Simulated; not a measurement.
# What r²SCAN and CCSD(T) cost for C2H3F3Ge

C2H3F3Ge (SMILES FC=[CH][GeH]([F])[F]) has 9 atoms, and is taken here as neutral and with spin multiplicity 1. A run at the CCSD(T)/def2-SVP level (117 basis functions) needed 21 s, on 2 threads of an Intel Xeon Platinum 8259CL (Cascade Lake).

Neighbour distances include: Ge–F 1.73 Å, Ge–C 1.91 Å, C–F 1.33 Å, C–C 1.33 Å. Single points, run with an electronic-structure code. Hardware for each run: 2 threads of an Intel Xeon Platinum 8259CL (Cascade Lake).

| Method | Basis | Energy (hartree) | Correlation energy (hartree) | Wall time | Notes |
| --- | --- | --- | --- | --- | --- |
| MP2 | def2-TZVPP (245 functions) | −2452.70111 | −1.31023 | 8.7 s | 14 frozen orbitals |
| CCSD(T) | def2-SVP (117 functions) | −2451.73587 | −1.08343 | 21 s | 14 frozen orbitals |

No cost ratio is given, since the runs differ in settings.

Another geometry was used too. Neighbour distances include: Ge–F 1.73 Å, Ge–C 1.94 Å, C–F 1.33 Å, C–C 1.32 Å. Single point, computed with an electronic-structure code. Settings: def2-SVP (117 functions); no search from other starts. r²SCAN-D4 took 2.1 s on 2 threads of an Intel Xeon Platinum 8259CL (Cascade Lake). Result: energy −2453.86148 hartree, HOMO–LUMO gap 5.83 eV.

The CCSD(T)/def2-SVP run was launched with `dft run input.yaml --threads 2 --pin off --max-ram 5220MiB --events-out events.jsonl --progress --plain --runs-dir runs`.

Times are wall-clock times, each measured once on a shared host, where other jobs can slow it. The program was a development build of December 2026, and later builds may differ in speed. Unless noted, its times include a search for a lower state from other starts. The results hold for the settings shown, and need not be converged.
